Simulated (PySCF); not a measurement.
# C3H9BO4 at 2 levels of theory: results, times and hardware

C3H9BO4 (SMILES COCOCB(O)O) has 17 atoms, and is taken here as neutral and with spin multiplicity 1. A TDDFT calculation at the PBE0/STO-3G level (49 basis functions) needed 8.2 s in PySCF, on 1 thread of an Arm Neoverse V2. Every run below took under a minute.

Neighbour distances include: C–O 1.38 to 1.44 Å, B–O 1.35 Å, B–C 1.61 Å, O–H 0.96 Å. TDDFT calculation with polarisability and fields on a grid, run with PySCF 2.14.0 (with in-house routines). Settings: STO-3G (49 functions); density fitting. PBE0 (1 singlet; Tamm–Dancoff) took 8.2 s on 1 thread of an Arm Neoverse V2. Result: lowest singlet excitation 8.28 eV, HOMO–LUMO gap 9.29 eV.

The geometry is the same as above. NMR calculation with fields on a grid, computed with PySCF 2.14.0 (with in-house routines). Settings: 6-311G** (198 functions); density fitting. B97-D took 38 s on 1 thread of an Arm Neoverse V2. Result: mean C shielding 112.1 ppm, mean H shielding 28.19 ppm, HOMO–LUMO gap 6.61 eV.

Times are wall-clock times, each measured once on a host shared with other jobs, which makes it rough. The results hold for the settings shown, and need not be converged.
